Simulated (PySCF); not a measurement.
# Timings for C7H16O2P: CAM-B3LYP and PBE0

C7H16O2P (SMILES COC[P+]1(C)CCOCC1) has 26 atoms, and is taken here with a charge of +1 and with spin multiplicity 1. An NMR calculation at the PBE0/pcSseg-1 level (257 basis functions) needed 63 s in PySCF, on 1 thread of an Intel Xeon Platinum 8488C (Sapphire Rapids). Every run below took under five minutes.

Neighbour distances: C–P 1.80 to 1.82 Å, C–O 1.38 to 1.41 Å, C–C 1.54 Å, C–H 1.10 to 1.11 Å. NMR calculations, computed with PySCF 2.14.0 (with in-house routines). Settings: pcSseg-1 (257 functions); density fitting. Each one ran with 1 thread of an Intel Xeon Platinum 8488C (Sapphire Rapids).

| Method | Mean C shielding (ppm) | Mean H shielding (ppm) | HOMO–LUMO gap (eV) | Wall time | Notes |
| --- | --- | --- | --- | --- | --- |
| CAM-B3LYP | 139.6 | 28.35 | 10.89 | 80 s |  |
| PBE0 | 142.0 | 28.25 | 8.55 | 63 s | continuum solvent, cyclohexane |

No cost ratio is given, since the runs differ in settings.

Each time is the wall time of a single run on a host shared with other jobs, which makes it rough. The results hold for the settings shown, and need not be converged.
